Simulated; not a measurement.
# Timings for C5H3N3O: HF and r²SCAN

C5H3N3O (SMILES N#Cn1ccc(C=O)n1) has 12 atoms, and is taken here as neutral and with spin multiplicity 1. A run at the r²SCAN-D4/def2-SVP level (141 basis functions) finished in 5.1 s, on 2 threads of an Intel Xeon at 2.5 GHz (Skylake/Cascade Lake). Every run below took under ten seconds.

Neighbour distances include: C–O 1.20 Å, N–N 1.33 Å, C–N 1.14 to 1.37 Å, C–C 1.36 to 1.46 Å. Single points, run with an electronic-structure code. Each one ran with 2 threads of an Intel Xeon at 2.5 GHz (Skylake/Cascade Lake).

| Method | Basis | Energy (hartree) | HOMO–LUMO gap (eV) | Wall time | Notes |
| --- | --- | --- | --- | --- | --- |
| r²SCAN-D4 | def2-SVP (141 functions) | −431.18591 | 3.50 | 5.1 s | no search from other starts |
| HF | STO-3G (48 functions) | −423.72660 | – | 0.92 s |  |

No cost ratio is given, since the runs differ in settings.

The r²SCAN-D4/def2-SVP run was launched with `dft run input.yaml --threads 2 --pin off --max-ram 5220MiB --events-out events.jsonl --progress --plain --runs-dir runs`.

Each time is the wall time of a single run on a shared host, where other jobs can slow it. The times of the program are those of a development build of December 2026. Unless noted, its times include a search for a lower state from other starts. Results belong to these settings; their convergence is not shown here.
